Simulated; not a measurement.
# CH5Al: results and run times by method

CH5Al has 7 atoms, and is taken here with a charge of +1 and with spin multiplicity 4, which need not be its ground state. A run at the CCSDT(Q)/cc-pVTZ level (134 basis functions) finished in 84 s, on one NVIDIA H100 GPU and 2 threads of an AMD EPYC 7R13 (Zen 3). Every run below took under five minutes.

Neighbour distances: Al–C 2.24 Å, Al–H 1.60 to 1.65 Å, C–H 1.08 to 1.09 Å. Single points, computed with an electronic-structure code.

| Method | Basis | Energy (hartree) | Correlation energy (hartree) | Wall time | Hardware | Notes |
| --- | --- | --- | --- | --- | --- | --- |
| LDA | cc-pVTZ (134 functions) | −281.57001 | – | 3.8 s | 1 × NVIDIA H100 + 2 threads, AMD EPYC 7R13 (Zen 3) | unrestricted |
| PBE | cc-pVTZ (134 functions) | −282.84937 | – | 9.0 s | 1 × NVIDIA H100 + 2 threads, AMD EPYC 7R13 (Zen 3) | unrestricted |
| r²SCAN | cc-pVTZ (134 functions) | −283.00239 | – | 6.0 s | 1 × NVIDIA H100 + 2 threads, AMD EPYC 7R13 (Zen 3) | unrestricted |
| HF | cc-pVTZ (134 functions) | −282.25533 | – | 4.3 s | 1 thread, AMD EPYC 7R13 (Zen 3) | unrestricted |
| B3LYP | cc-pVTZ (134 functions) | −283.07765 | – | 4.2 s | 1 × NVIDIA H100 + 2 threads, AMD EPYC 7R13 (Zen 3) | unrestricted |
| PBE0 | cc-pVTZ (134 functions) | −282.88095 | – | 5.5 s | 1 × NVIDIA H100 + 2 threads, AMD EPYC 7R13 (Zen 3) | unrestricted |
| ωB97M-V | cc-pVTZ (134 functions) | −282.98111 | – | 7.5 s | 1 × NVIDIA H100 + 2 threads, AMD EPYC 7R13 (Zen 3) | unrestricted |
| B2PLYP | cc-pVTZ (134 functions) | −282.88428 | – | 4.5 s | 1 × NVIDIA H100 + 2 threads, AMD EPYC 7R13 (Zen 3) | 6 frozen orbitals; unrestricted |
| MP2 | def2-mTZVP (56 functions) | −282.37915 | −0.15666 | 8.0 s | 1 thread, AMD EPYC 7B13 (Zen 3) | 6 frozen orbitals; restricted open-shell; also forces |
| RPA@PBE | cc-pVTZ (134 functions) | −282.68874 | −0.46095 | 6.5 s | 1 × NVIDIA H100 + 2 threads, AMD EPYC 7R13 (Zen 3) | 6 frozen orbitals; unrestricted |
| CCSD(T) | cc-pVTZ (134 functions) | −282.51220 | −0.25686 | 6.0 s | 1 × NVIDIA H100 + 2 threads, AMD EPYC 7R13 (Zen 3) | 6 frozen orbitals; unrestricted |
| CCSDT(Q) | cc-pVTZ (134 functions) | −282.51377 | −0.25843 | 84 s | 1 × NVIDIA H100 + 2 threads, AMD EPYC 7R13 (Zen 3) | 6 frozen orbitals; unrestricted |

No ratio to PBE/cc-pVTZ is drawn for the higher levels, because of different hardware or settings or searches for a lower state. CCSDT(Q)/cc-pVTZ lies 1.57 millihartree below CCSD(T)/cc-pVTZ.

The CCSDT(Q)/cc-pVTZ run was launched with `dft run in.yaml --threads 2 --pin off --events-out ev --progress --plain --max-ram 24576MiB --backend cuda --devices 0, --max-vram 18GiB`.

Times are wall-clock times, each measured once on a shared host, where other jobs can slow it. Other jobs may have used the GPU too. The program was a development build of December 2026, and later builds may differ in speed. Unless noted, its times include a search for a lower state from other starts. The results hold for the settings shown, and need not be converged.
